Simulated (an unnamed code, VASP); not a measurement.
# In3Ga13As13P3 at 3 levels of theory: results, times and hardware

The system is an interface cell of composition In3Ga13As13P3. A run at the HSE06 level (32 atoms, 4×4×1 k mesh) took 45 s in the unnamed code, on one NVIDIA GB200 GPU and 8 threads of an Arm Neoverse V2.

Cell: 32 atoms, edges of 4.002, 4.002 and 45.892 Å, angles of 90°. Single points with forces, populations and analysis of states, computed with the unnamed code. Settings: a 4×4×1 k mesh; no spin polarisation. Each one ran with one NVIDIA GB200 GPU and 8 threads of an Arm Neoverse V2.

| Method | Basis | Gap (eV) | Largest force (eV/Å) | Wall time |
| --- | --- | --- | --- | --- |
| r²SCAN | PAW, 500 eV | 0.93 | 0.056 | 4.0 s |
| HSE06 | PAW, 420 eV | 1.33 | 0.030 | 45 s |

No cost ratio is given, since the runs differ in settings.

Another structure of this composition: 32 atoms, edges of 4.002, 4.002 and 45.852 Å, angles of 90°. Single point with forces and stress, run with VASP 6.6.1. Settings: plane waves to 400 eV with PAW (As, Ga_d, In_d, P); a 6×6×1 k mesh; no spin polarisation. PBEsol result: gap 0.44 eV, largest force 1.718 eV/Å.

The forces show that the atoms are well away from equilibrium.

The HSE06 run was launched with `dft run in.yaml --threads 8 --pin off --max-ram 118750MiB --runs-dir r --events-out ev --progress --plain --backend cuda --devices 0, --max-vram 170GiB`.

Times are wall-clock times, each measured once on a host shared with other jobs, which makes it rough. Other jobs may have used the GPU too. The unnamed code was a development build of December 2026, and later builds may differ in speed. Gaps lie between the cell's highest filled and lowest empty level on the k mesh. Results belong to these settings; their convergence is not shown here.
